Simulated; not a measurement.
# How long does CCSD(T) take for C2H5Cl2?

C2H5Cl2 has 9 atoms, and is taken here with a charge of −1 and with spin multiplicity 1. A run at the CCSD(T)/def2-TZVPPD level (261 basis functions) finished in 1.7 min, on 4 threads of a virtual AMD Turin. Every run below took under five minutes.

Neighbour distances: C–Cl 1.82 Å, C–C 1.50 Å, C–H 1.09 to 1.10 Å. No bond of normal length joins C2H5Cl and Cl, which come within 2.66 Å. The geometry need not be a minimum. Single points, computed with an electronic-structure code. Hardware for each run: 4 threads of a virtual AMD Turin.

| Method | Basis | Energy (hartree) | Correlation energy (hartree) | HOMO–LUMO gap (eV) | Wall time | Notes |
| --- | --- | --- | --- | --- | --- | --- |
| LDA | def2-TZVPPD (261 functions) | −996.03022 | – | – | 1.5 s |  |
| PBE-D4 | def2-TZVPPD (261 functions) | −999.28515 | – | – | 1.8 s |  |
| B97M-V | def2-TZVPPD (261 functions) | −999.53404 | – | – | 6.0 s |  |
| r²SCAN-D4 | def2-TZVPPD (261 functions) | −999.65863 | – | – | 3.2 s |  |
| HF | STO-3G (33 functions) | −986.80363 | – | – | 0.25 s |  |
| B3LYP-D4 | def2-TZVPPD (261 functions) | −999.82202 | – | – | 2.9 s |  |
| PBE0-D4 | def2-TZVPPD (261 functions) | −999.37212 | – | 4.80 | 2.7 s |  |
| ωB97M-V | def2-TZVPPD (261 functions) | −999.67459 | – | – | 8.0 s |  |
| B2PLYP | def2-TZVPPD (261 functions) | −999.43427 | – | – | 6.5 s | 12 frozen orbitals |
| MP2 | def2-QZVPPD (449 functions) | −998.61984 | −0.81948 | – | 24 s | 12 frozen orbitals |
| RPA@PBE | def2-TZVPPD (261 functions) | −998.99847 | −1.27039 | – | 5.5 s | 12 frozen orbitals |
| CCSD(T) | def2-TZVPPD (261 functions) | −998.62075 | −0.84820 | – | 1.7 min | 12 frozen orbitals |

On like hardware and at like settings, B2PLYP/def2-TZVPPD took about 3.7 times as long as PBE-D4/def2-TZVPPD, RPA@PBE/def2-TZVPPD about 3.1 times and CCSD(T)/def2-TZVPPD about 59 times. No ratio to PBE-D4/def2-TZVPPD is drawn for MP2/def2-QZVPPD, since the runs differ in settings.

The CCSD(T)/def2-TZVPPD run was launched with `dft run in.yaml --threads 4 --pin off --events-out ev --progress --plain --max-ram 9574MiB`.

Times are wall-clock times, each measured once on a shared host, where other jobs can slow it. The program was a development build of December 2026, and later builds may differ in speed. Unless noted, its times include a search for a lower state from other starts. Results belong to these settings; their convergence is not shown here.
